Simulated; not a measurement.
# Timings for C5H15NO3Ti: PBE, PBE0 and more

C5H15NO3Ti has 25 atoms, and is taken here with a charge of −1 and with spin multiplicity 2. A run at the PBE0-D4/def2-TZVP level (414 basis functions) took 3.5 min, on 4 threads of an Arm Neoverse V1.

Neighbour distances include: Ti–O 1.80 Å, Ti–N 1.89 Å, Ti–C 2.94 Å, C–O 1.39 Å. Single points, computed with an electronic-structure code. Settings: def2-TZVP (414 functions); unrestricted; no search from other starts. Each run used 4 threads of an Arm Neoverse V1.
- PBE-D4 (started from an earlier run): 33 s; energy −1328.99929 hartree
- HF (started from an earlier run): 4.1 min; energy −1325.83015 hartree
- PBE0-D4: 3.5 min; energy −1329.03515 hartree

No ratio to PBE-D4 is drawn for PBE0-D4, since the runs differ in settings. The highest filled level lies above zero in at least one run, where the extra charge is then held only by the finite basis.

The PBE0-D4 run was launched with `dft run in.yaml --threads 4 --pin off --events-out ev --progress --plain --max-ram 6963MiB`.

Each time is the wall time of a single run on a shared host, where other jobs can slow it. The times of the program are those of a development build of December 2026. The results hold for the settings shown, and need not be converged.
